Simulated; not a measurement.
# What PBE and CCSD(T) cost for SbTe4

SbTe4 has 5 atoms, and is taken here with a charge of +1 and with spin multiplicity 1. A run at the CCSD(T)/def2-SVP level (130 basis functions) needed 33 s, on 4 threads of an Intel Xeon 6975P-C (Granite Rapids), building on an earlier run. Every run below took under a minute.

Neighbour distances: Te–Te 2.74 to 2.77 Å, Sb–Te 2.78 to 2.79 Å. Single points, computed with an electronic-structure code. Settings: no search from other starts; core potential. Hardware for each run: 4 threads of an Intel Xeon 6975P-C (Granite Rapids).

| Method | Basis | Energy (hartree) | Correlation energy (hartree) | HOMO–LUMO gap (eV) | Wall time | Notes |
| --- | --- | --- | --- | --- | --- | --- |
| PBE-D4 | def2-TZVP (250 functions) | −1312.26769 | – | 0.56 | 2.6 s | started from an earlier run |
| r²SCAN-D4 | def2-TZVP (250 functions) | −1312.77790 | – | 0.66 | 4.7 s | started from an earlier run |
| PBE0-D4 | def2-TZVP (250 functions) | −1312.32250 | – | 1.85 | 5.5 s |  |
| CCSD(T) | def2-SVP (130 functions) | −1307.73601 | −0.63529 | – | 33 s | 20 frozen orbitals; started from an earlier run |

No ratio to PBE-D4/def2-TZVP is drawn for r²SCAN-D4/def2-TZVP, PBE0-D4/def2-TZVP or CCSD(T)/def2-SVP, because of different settings or a start from an earlier run.

The CCSD(T)/def2-SVP run was launched with `dft run in.yaml --threads 4 --pin off --events-out ev --progress --plain --max-ram 8704MiB`.

Times are wall-clock times, each measured once on a host shared with other jobs, which makes it rough. The program was a development build of December 2026, and later builds may differ in speed. The results hold for the settings shown, and need not be converged.
